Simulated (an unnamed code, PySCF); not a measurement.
# C2H7GeNSi at 3 levels of theory: results, times and hardware

C2H7GeNSi (SMILES C#C[SiH2][NH][GeH3]) has 12 atoms, and is taken here as neutral and with spin multiplicity 1. An NMR calculation at the PBE0/pcSseg-1 level (151 basis functions) finished in PySCF, on 1 thread of an Intel Xeon at 2.5 GHz.

Neighbour distances include: Ge–N 1.81 Å, Si–N 1.74 Å, Si–C 1.86 Å, C–C 1.20 Å. Single points, run with the unnamed code. Each run used 2 threads of an Intel Xeon at 2.7 GHz.
- r²SCAN-D4 (def2-SVP, 127 functions; no search from other starts): 2.7 s; energy −2501.05989 hartree
- HF (STO-3G, 49 functions): 0.63 s; energy −2469.95953 hartree

No cost ratio is given, since the runs differ in settings.

Another geometry was used too. Neighbour distances include: Ge–N 1.81 Å, Si–N 1.74 Å, Si–C 1.85 Å, C–C 1.20 Å. NMR calculation, run with PySCF 2.14.0 (with in-house routines). Settings: pcSseg-1 (151 functions); density fitting; PBE0 on 1 thread of an Intel Xeon at 2.5 GHz. Result: mean C shielding 91.3 ppm, mean H shielding 28.20 ppm, HOMO–LUMO gap 7.00 eV.

The r²SCAN-D4/def2-SVP run was launched with `dft run input.yaml --threads 2 --pin off --max-ram 4350MiB --events-out events.jsonl --progress --plain --runs-dir runs`.

Times are wall-clock times, each measured once on a host shared with other jobs, which makes it rough. The unnamed code was a development build of December 2026, and later builds may differ in speed. Unless noted, its times include a search for a lower state from other starts. Results belong to these settings; their convergence is not shown here.
